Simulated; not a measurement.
# How long does CCSD(T) take for C2H4OSi?

C2H4OSi has 8 atoms, and is taken here as neutral and with spin multiplicity 1. A run at the CCSD(T)/def2-TZVPP level (191 basis functions) took 63 s, on 2 threads of an Arm Neoverse V2.

Neighbour distances include: Si–C 1.73 to 1.81 Å, C–O 1.31 Å, Si–H 1.47 Å, O–H 0.98 Å. Single points, computed with an electronic-structure code. Settings: def2-TZVPP (191 functions). Each run used 2 threads of an Arm Neoverse V2.

| Method | Energy (hartree) | Correlation energy (hartree) | HOMO–LUMO gap (eV) | Wall time | Notes |
| --- | --- | --- | --- | --- | --- |
| PBE-D4 | −442.89803 | – | – | 2.7 s |  |
| r²SCAN-D4 | −443.10767 | – | – | 5.5 s |  |
| B3LYP-D4 | −443.25036 | – | – | 2.9 s |  |
| PBE0-D4 | −442.91625 | – | 2.48 | 2.9 s |  |
| ωB97M-V | −443.12737 | – | – | 9.0 s |  |
| CCSD(T) | −442.46394 | −0.74215 | – | 63 s | 8 frozen orbitals |

On like hardware and at like settings, r²SCAN-D4 took about 2.1 times as long as PBE-D4, ωB97M-V about 3.4 times and CCSD(T) about 23 times.

The CCSD(T) run was launched with `dft run in.yaml --threads 2 --pin off --events-out ev --progress --plain --max-ram 4352MiB`.

Times are wall-clock times, each measured once on a shared host, where other jobs can slow it. The times of the program are those of a development build of December 2026. Unless noted, its times include a search for a lower state from other starts. Results belong to these settings; their convergence is not shown here.
